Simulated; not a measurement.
# C4H12Al2F2: results and run times by method

C4H12Al2F2 has 20 atoms, and is taken here as neutral and with spin multiplicity 1. A run at the CCSD(T)/def2-TZVPP level (438 basis functions) took 19 s, on one NVIDIA H100 GPU and 2 threads of an AMD EPYC 7R13 (Zen 3). Every run below took under a minute.

Neighbour distances include: Al–Al 2.81 Å, Al–F 1.83 Å, Al–C 1.94 to 1.95 Å, C–C 1.53 Å. Single points, run with an electronic-structure code. Hardware for each run: one NVIDIA H100 GPU and 2 threads of an AMD EPYC 7R13 (Zen 3).

| Method | Basis | Energy (hartree) | Correlation energy (hartree) | HOMO–LUMO gap (eV) | Dipole (D) | Wall time | Notes |
| --- | --- | --- | --- | --- | --- | --- | --- |
| LDA | def2-TZVPP (438 functions) | −839.65294 | – | 5.23 | – | 2.8 s |  |
| BLYP-D4 | def2-TZVPP (438 functions) | −844.48389 | – | 5.42 | – | 2.8 s |  |
| B97M-V | def2-TZVPP (438 functions) | −844.39347 | – | 5.95 | – | 4.8 s |  |
| r²SCAN-D4 | def2-TZVPP (438 functions) | −844.33761 | – | 6.12 | 1.35 | 3.9 s | also forces |
| HSE06-D4 | def2-TZVPP (438 functions) | −843.92461 | – | 6.73 | – | 2.1 s |  |
| LC-ωPBE | def2-TZVPP (438 functions) | −844.20277 | – | 12.27 | – | 2.3 s |  |
| PBE0-D4 | def2-TZVPP (438 functions) | −843.95665 | – | 7.49 | – | 3.4 s |  |
| PBE-QIDH | def2-TZVPP (438 functions) | −843.73276 | – | – | – | 2.7 s | 16 frozen orbitals |
| MP2 | def2-QZVPP (842 functions) | −843.07080 | −1.48725 | – | – | 5.5 s | 16 frozen orbitals |
| RPA@PBE | def2-TZVPP (438 functions) | −843.73823 | −2.27774 | – | – | 5.0 s | 16 frozen orbitals |
| CCSD(T) | def2-TZVPP (438 functions) | −843.04957 | −1.49922 | – | – | 19 s | 16 frozen orbitals |

No ratio to LDA/def2-TZVPP is drawn for the higher levels, because of different settings or a GPU on a shared host.

The CCSD(T)/def2-TZVPP run was launched with `dft run in.yaml --threads 2 --pin off --events-out ev --progress --plain --max-ram 22528MiB --backend cuda --devices 0, --max-vram 18GiB`.

Each time is the wall time of a single run on a host shared with other jobs, which makes it rough. Other jobs may have used the GPU too. The times of the program are those of a development build of December 2026. Unless noted, its times include a search for a lower state from other starts. The results hold for the settings shown, and need not be converged.
